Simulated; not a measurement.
# How long does CCSD(T) take for SiNH4S?

SiNH4S has 7 atoms, and is taken here with a charge of −1 and with spin multiplicity 1. A run at the CCSD(T)/def2-TZVPPD level (204 basis functions) finished in 55 s, on 2 threads of an Arm Neoverse V1.

Neighbour distances include: Si–S 2.31 Å, Si–N 1.80 Å, S–H 1.35 Å, Si–H 1.54 Å. Single points, computed with an electronic-structure code. Settings: def2-TZVPPD (204 functions). Each one ran with 2 threads of an Arm Neoverse V1.

| Method | Energy (hartree) | Correlation energy (hartree) | HOMO–LUMO gap (eV) | Wall time | Notes |
| --- | --- | --- | --- | --- | --- |
| PBE-D4 | −744.57178 | – | – | 2.3 s |  |
| r²SCAN-D4 | −744.86774 | – | – | 4.9 s |  |
| B3LYP-D4 | −745.00898 | – | – | 3.4 s |  |
| PBE0-D4 | −744.63171 | – | 4.01 | 3.1 s |  |
| ωB97M-V | −744.88551 | – | – | 12 s |  |
| CCSD(T) | −743.92879 | −0.60261 | – | 55 s | 11 frozen orbitals |

At the same numerical settings on the same kind of machine, r²SCAN-D4 took about 2.1 times as long as PBE-D4, ωB97M-V about 5.0 times and CCSD(T) about 24 times.

The CCSD(T) run was launched with `dft run in.yaml --threads 2 --pin off --events-out ev --progress --plain --max-ram 4352MiB`.

Times are wall-clock times, each measured once on a shared host, where other jobs can slow it. The times of the program are those of a development build of December 2026. Unless noted, its times include a search for a lower state from other starts. The results hold for the settings shown, and need not be converged.
